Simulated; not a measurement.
# The cost of calculations on C3H7CuN2Si

C3H7CuN2Si has 14 atoms, and is taken here as neutral and with spin multiplicity 1. A run at the CCSD(T)/def2-SVP level (154 basis functions) needed 70 s, on 4 threads of an Arm Neoverse N1, building on an earlier run. Every run below took under five minutes.

Neighbour distances include: Cu–Si 2.29 Å, Cu–C 1.91 Å, C–N 1.36 to 1.38 Å, C–C 1.36 Å. Single points, run with an electronic-structure code. Settings: no search from other starts. Hardware for each run: 4 threads of an Arm Neoverse N1.

| Method | Basis | Energy (hartree) | Correlation energy (hartree) | HOMO–LUMO gap (eV) | Dipole (D) | Wall time | Notes |
| --- | --- | --- | --- | --- | --- | --- | --- |
| BLYP-D4 | def2-TZVP (279 functions) | −2158.19320 | – | 3.06 | – | 7.0 s | started from an earlier run |
| PBE-D4 | def2-TZVP (279 functions) | −2157.49829 | – | 3.07 | 10.39 | 8.0 s | started from an earlier run; also forces |
| r²SCAN-D4 | def2-TZVP (279 functions) | −2157.98856 | – | 3.35 | – | 14 s | started from an earlier run |
| B3LYP | def2-TZVP (279 functions) | −2158.22318 | – | – | 10.79 | 10 s | density fitting; also forces |
| PBE0-D4 | def2-TZVP (279 functions) | −2157.52555 | – | 4.88 | – | 12 s | started from an earlier run |
| ωB97M-V | def2-TZVP (279 functions) | −2157.94353 | – | 8.83 | – | 31 s | started from an earlier run |
| B2PLYP | def2-TZVP (279 functions) | −2157.53055 | – | – | – | 19 s | 19 frozen orbitals; started from an earlier run |
| MP2 | def2-TZVP (279 functions) | −2155.96606 | −1.46059 | – | – | 12 s | 19 frozen orbitals; started from an earlier run |
| CCSD(T) | def2-SVP (154 functions) | −2155.15215 | −1.22384 | – | – | 70 s | 19 frozen orbitals; started from an earlier run |

No ratio to PBE-D4/def2-TZVP is drawn for the higher levels, since the runs differ in settings.

The CCSD(T)/def2-SVP run was launched with `dft run in.yaml --threads 4 --pin off --events-out ev --progress --plain --max-ram 4787MiB`.

Each time is the wall time of a single run on a host shared with other jobs, which makes it rough. The program was a development build of December 2026, and later builds may differ in speed. Results belong to these settings; their convergence is not shown here.
